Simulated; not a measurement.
# Timings for LiMgHSeO2: HF and r²SCAN

LiMgHSeO2 has 6 atoms, and is taken here as neutral and with spin multiplicity 1. A run at the r²SCAN-D4/def2-SVP level (92 basis functions) finished in 0.64 s, on 2 threads of an AMD EPYC 9R45 (Zen 5). Every run below took under ten seconds.

Neighbour distances include: Mg–Se 2.76 Å, Se–O 1.65 to 1.70 Å, Li–Se 2.49 Å, Mg–O 2.03 Å. Single points, computed with an electronic-structure code. Hardware for each run: 2 threads of an AMD EPYC 9R45 (Zen 5).

| Method | Basis | Energy (hartree) | Wall time | Notes |
| --- | --- | --- | --- | --- |
| r²SCAN-D4 | def2-SVP (92 functions) | −2759.60627 | 0.64 s | no search from other starts |
| HF | STO-3G (43 functions) | −2726.16516 | 0.12 s |  |

No cost ratio is given, since the runs differ in settings.

The r²SCAN-D4/def2-SVP run was launched with `dft run input.yaml --threads 2 --pin off --max-ram 4350MiB --events-out events.jsonl --progress --plain --runs-dir runs`.

Each time is the wall time of a single run on a host shared with other jobs, which makes it rough. The program was a development build of December 2026, and later builds may differ in speed. Unless noted, its times include a search for a lower state from other starts. The results hold for the settings shown, and need not be converged.
